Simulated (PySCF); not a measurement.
# How long does PBE0 take for C4H7FO3S?

C4H7FO3S (SMILES O=S(=O)(CF)OC1CC1) has 16 atoms, and is taken here as neutral and with spin multiplicity 1. An NMR calculation at the PBE0/pcSseg-1 level (195 basis functions) took 31 s in PySCF, on 1 thread of an Arm Neoverse V1. Every run below took under five minutes.

Neighbour distances include: S–O 1.42 to 1.59 Å, C–S 1.84 Å, C–F 1.35 Å, C–O 1.41 Å. NMR calculations with field gradients, computed with PySCF 2.14.0 (with in-house routines). Settings: density fitting. Each one ran with 1 thread of an Arm Neoverse V1.
- HCTH407 (def2-SVPD, 255 functions): 68 s; mean C shielding 152.2 ppm, mean H shielding 29.16 ppm, HOMO–LUMO gap 6.52 eV
- PBE (pcSseg-1, 195 functions; also fields on a grid): 55 s; mean C shielding 139.7 ppm, mean H shielding 28.96 ppm, HOMO–LUMO gap 6.75 eV
- PBE0 (pcSseg-1, 195 functions): 31 s; mean C shielding 145.8 ppm, mean H shielding 29.06 ppm, HOMO–LUMO gap 9.23 eV

No ratio to PBE/pcSseg-1 is drawn for PBE0/pcSseg-1, since the runs differ in settings.

Each time is the wall time of a single run on a shared host, where other jobs can slow it. Results belong to these settings; their convergence is not shown here.
